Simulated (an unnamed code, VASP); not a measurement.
# The cost of calculations on TlAl2As3

The system is a crystal of composition TlAl2As3. A relaxation of cell and atoms at the r²SCAN+rVV10 level (6 atoms, 6×6×6 k mesh) needed 4.7 min in the unnamed code, on 2 threads of an AMD EPYC 7R13 (Zen 3).

Starting cell: 6 atoms, space group Cm, edges of 5.797, 5.797 and 6.209 Å, angles of 123.9°, 123.9° and 50.9°, 21.23 Å³ per atom. Relaxation of cell and atoms, run with the unnamed code. Further output: fields on a grid. Settings: plane waves to 500 eV with PAW; a 6×6×6 k mesh; no spin polarisation. r²SCAN+rVV10 took 4.7 min on 2 threads of an AMD EPYC 7R13 (Zen 3). Result: relaxed volume 22.21 Å³/atom, no gap.

Another cell: 12 atoms, space group P1, edges of 11.859, 5.448 and 6.542 Å, angles of 121.7°, 125.8° and 50.2°, 21.31 Å³ per atom. Single point with forces and stress, computed with VASP 6.6.1. Settings: plane waves to 520 eV with PAW (Al, As, Tl_d); a 2×4×4 k mesh; no spin polarisation; PBEsol. Result: no gap, pressure 0.2 GPa, largest force 0.024 eV/Å.

The r²SCAN+rVV10 run was launched with `dft run input.yaml --threads 2 --pin off --max-ram 20275MiB --backend cpu --events-out ev --progress --plain --runs-dir out`.

Times are wall-clock times, each measured once on a host shared with other jobs, which makes it rough. The unnamed code was a development build of December 2026, and later builds may differ in speed. The results hold for the settings shown, and need not be converged.
